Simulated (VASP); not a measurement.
# How long does HSE06 take for Ga2PN?

The system is a crystal of composition Ga2PN. A run at the HSE06 level (4 atoms, 3×3×3 k mesh) finished in 33 min in VASP, with 1 MPI rank on an AMD EPYC (Zen 5).

Cell: 4 atoms, space group R-3m, edges of 5.951 Å, angles of 31.7°, 12.93 Å³ per atom. Single points with forces and stress, computed with VASP 6.6.1. Settings: no spin polarisation.

| Method | Basis | k mesh | Gap (eV) | Pressure (GPa) | Largest force (eV/Å) | Wall time | Hardware | Notes |
| --- | --- | --- | --- | --- | --- | --- | --- | --- |
| LDA | PAW (Ga_d, N, P), 600 eV | 12×12×12 | none | −4.2 | 0.184 | 4.3 min | 1 MPI rank, Intel Xeon |  |
| PBE | PAW (Ga_d, N, P), 600 eV | 12×12×12 | none | 4.3 | 0.047 | 4.5 min | 1 MPI rank, Intel Xeon |  |
| r²SCAN | PAW (Ga_d, N, P), 660 eV | 8×8×8 | none | 0.1 | 0.046 | 17 min | 1 MPI rank, Intel Xeon | also fields on a grid |
| HSE06 | PAW (Ga_d, N, P), 520 eV | 3×3×3 | none | 1.9 | 0.399 | 33 min | 1 MPI rank, AMD EPYC (Zen 5) | also fields on a grid |

No ratio to PBE is drawn for r²SCAN or HSE06, since the runs differ in hardware or settings. The times of r²SCAN and HSE06 include a first step with PBE, which took 4.1 min and 32 s.

Starting cell: 4 atoms, space group R-3m, edges of 6.038 Å, angles of 31.5°, 13.35 Å³ per atom. Relaxation of cell and atoms, computed with VASP 6.6.1. Settings: plane waves to 600 eV with PAW (Ga_d, N, P); an 8×8×8 k mesh; no spin polarisation. r²SCAN took 37 min with 1 MPI rank on an Intel Xeon 6975P-C (Granite Rapids). Result: relaxed volume 12.94 Å³/atom, no gap.

The time of r²SCAN includes a first step with PBE, which took 73 s.

Each step of the HSE06 run was launched with `mpirun -np 1 vasp_std > vasp.out`.

Times are wall-clock times, each measured once on a shared host, where other jobs can slow it. The 3×3×3 mesh is coarse, and a denser one would cost more. The results hold for the settings shown, and need not be converged.
